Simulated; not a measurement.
# CGeLi at 2 levels of theory: results, times and hardware

CGeLi has 3 atoms, and is taken here as neutral and with spin multiplicity 2. A run at the CCSD(T)/def2-TZVPP level (98 basis functions) took 39 s, on 1 thread of an Intel Xeon Platinum 8259CL (Cascade Lake).

Neighbour distances: Ge–C 1.76 Å, Li–Ge 3.03 Å, Li–C 1.95 Å. Single points, computed with an electronic-structure code. Settings: unrestricted. Hardware for each run: 1 thread of an Intel Xeon Platinum 8259CL (Cascade Lake).

| Method | Basis | Energy (hartree) | Correlation energy (hartree) | Dipole (D) | Wall time | Notes |
| --- | --- | --- | --- | --- | --- | --- |
| PBE0 | def2-TZVPD (108 functions) | −2122.18287 | – | 5.60 | 16 s | also forces |
| CCSD(T) | def2-TZVPP (98 functions) | −2121.01565 | −0.43291 | – | 39 s | 10 frozen orbitals |

No cost ratio is given, since the runs differ in settings. ⟨S²⟩ of the unrestricted determinant reaches 1.43, against 0.75 for a pure spin state. The T1 diagnostic reaches 0.065, so coupled cluster is less dependable here than usual.

The CCSD(T)/def2-TZVPP run was launched with `dft run input.yaml --threads 1 --pin off --max-ram 2610MiB --events-out events.jsonl --progress --plain --runs-dir runs`.

Times are wall-clock times, each measured once on a host shared with other jobs, which makes it rough. The times of the program are those of a development build of December 2026. Unless noted, its times include a search for a lower state from other starts. Results belong to these settings; their convergence is not shown here.
